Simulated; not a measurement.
# The cost of calculations on C3H9AlOS

C3H9AlOS has 15 atoms, and is taken here as neutral and with spin multiplicity 1. A run at the r²SCAN-D4/def2-SVP level (137 basis functions) needed 5.1 s, on 2 threads of an Intel Xeon at 2.5 GHz (Skylake/Cascade Lake). Every run below took under ten seconds.

Neighbour distances include: C–S 1.81 Å, Al–O 1.85 Å, Al–C 1.99 to 2.03 Å, C–O 1.41 to 1.48 Å. Single points, run with an electronic-structure code. Each one ran with 2 threads of an Intel Xeon at 2.5 GHz (Skylake/Cascade Lake).
- r²SCAN-D4 (def2-SVP, 137 functions; no search from other starts): 5.1 s; energy −835.04454 hartree, HOMO–LUMO gap 5.56 eV
- HF (STO-3G, 47 functions): 0.80 s; energy −823.50648 hartree

No ratio is drawn from the two times, since the runs differ in settings.

The r²SCAN-D4/def2-SVP run was launched with `dft run input.yaml --threads 2 --pin off --max-ram 5220MiB --events-out events.jsonl --progress --plain --runs-dir runs`.

Times are wall-clock times, each measured once on a host shared with other jobs, which makes it rough. The program was a development build of December 2026, and later builds may differ in speed. Unless noted, its times include a search for a lower state from other starts. Results belong to these settings; their convergence is not shown here.
